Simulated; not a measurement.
# Timings for BaAu: PBE, HSE06 and more

The system is a crystal of composition BaAu. A run at the HSE06 level (2 atoms, 6×6×6 k mesh) needed 42 s, on 2 threads of an Arm Neoverse V2. Every run below took under a minute.

Cell: 2 atoms, space group Pm-3m, edges of 4.022 Å, angles of 90°, 32.54 Å³ per atom. Single points with forces and stress, computed with an electronic-structure code. Settings: no spin polarisation. Each one ran with 2 threads of an Arm Neoverse V2.

| Method | Basis | k mesh | Gap (eV) | Pressure (GPa) | Wall time | Notes |
| --- | --- | --- | --- | --- | --- | --- |
| PBE | PAW, 420 eV | 8×8×8 | none | 0.0 | 1.3 s |  |
| r²SCAN | PAW, 500 eV | 8×8×8 | none | −0.8 | 3.8 s | also populations and fields on a grid |
| HSE06 | PAW, 420 eV | 6×6×6 | none | −0.1 | 42 s | also populations and fields on a grid |

No ratio to PBE is drawn for r²SCAN or HSE06, since the runs differ in settings.

Starting cell: 2 atoms, space group Pm-3m, edges of 3.852 Å, angles of 90°, 28.57 Å³ per atom. Relaxation of cell and atoms, run with an electronic-structure code. Settings: plane waves to 500 eV with PAW; a 12×12×12 k mesh; no spin polarisation. r²SCAN took 52 s on 1 thread of an Arm Neoverse V2. Result: relaxed volume 31.75 Å³/atom, no gap.

The HSE06 run was launched with `dft run input.yaml --threads 2 --pin off --max-ram 2662MiB --backend cpu --events-out ev --progress --plain --runs-dir out`.

Each time is the wall time of a single run on a shared host, where other jobs can slow it. The program was a development build of December 2026, and later builds may differ in speed. The results hold for the settings shown, and need not be converged.
